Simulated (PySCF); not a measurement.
Timings for C8H7N: mPW1PW91 and PBE0

C8H7N (SMILES CC#Cc1ccccn1) has 16 atoms, and is taken here as neutral and with spin multiplicity 1. A TDDFT calculation at the PBE0/def2-SVPD level (236 basis functions) needed 48 s in PySCF, on 1 thread of an Arm Neoverse V2. Every run below took under a minute.

Neighbour distances: C–N 1.32 to 1.33 Å, C–C 1.20 to 1.44 Å, C–H 1.08 to 1.09 Å. TDDFT calculations with polarisability, run with PySCF 2.14.0 (with in-house routines). Settings: density fitting. Each one ran with 1 thread of an Arm Neoverse V2.

Method    Basis                      Lowest singlet excitation (eV)  HOMO–LUMO gap (eV)  Wall time  Notes
PBE0      def2-SVPD (236 functions)  4.66                            5.69                48 s       6 singlets and 2 triplets; also fields on a grid
mPW1PW91  pcseg-1 (161 functions)    4.75                            5.72                20 s       6 singlets and 5 triplets; Tamm–Dancoff

No cost ratio is given, since the runs differ in settings.

Times are wall-clock times, each measured once on a host shared with other jobs, which makes it rough. The results hold for the settings shown, and need not be converged.
